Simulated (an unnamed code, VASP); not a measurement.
How long does HSE06 take for TiO2?

The system is a crystal of composition TiO2. A run at the HSE06 level (6 atoms, 4×4×4 k mesh) finished in 8.4 min in the unnamed code, on 1 thread of an Arm Neoverse V2.

Cell: 6 atoms, space group Fd-3m, edges of 5.936 Å, angles of 60°, 24.65 Å³ per atom. Single points, computed with the unnamed code. Settings: no spin polarisation. Hardware for each run: 1 thread of an Arm Neoverse V2.

Method  Basis        k mesh  Gap (eV)  Pressure (GPa)  Wall time  Notes
PBE     PAW, 420 eV  6×6×6   3.27      0.0             67 s       also forces, stress, bands on a path, DOS, Bader charges, populations and fields on a grid
r²SCAN  PAW, 500 eV  6×6×6   3.70      –               11 s       started from an earlier run; also analysis of states
HSE06   PAW, 420 eV  4×4×4   4.85      −2.9            8.4 min    also forces, stress, bands on a path, DOS, populations and fields on a grid

No ratio to PBE is drawn for r²SCAN or HSE06, since the runs differ in settings.

Starting cell: 12 atoms, space group Fd-3m, edges of 5.967 Å, angles of 60°, 12.52 Å³ per atom. Relaxations of cell and atoms, run with VASP 6.6.1. Settings: plane waves to 600 eV with PAW (O, Ti_sv); no spin polarisation.

Method  k mesh  Relaxed volume (Å³/atom)  Gap (eV)  Hardware
LDA     4×4×4   11.71                     1.76      1 MPI rank, Intel Xeon Platinum 8259CL (Cascade Lake)
r²SCAN  6×6×6   12.22                     2.19      1 × NVIDIA H100 + 1 MPI rank, AMD EPYC 7R13 (Zen 3)

The HSE06 run was launched with:
    dft run input.yaml --threads 1 --pin off --max-ram 2560MiB --backend cpu --events-out ev --progress --plain --runs-dir out

Times are wall-clock times, each measured once on a host shared with other jobs, which makes it rough. The times of the unnamed code are those of a development build of December 2026. Gaps are read on the k mesh, which can miss the band edges. Results belong to these settings; their convergence is not shown here.
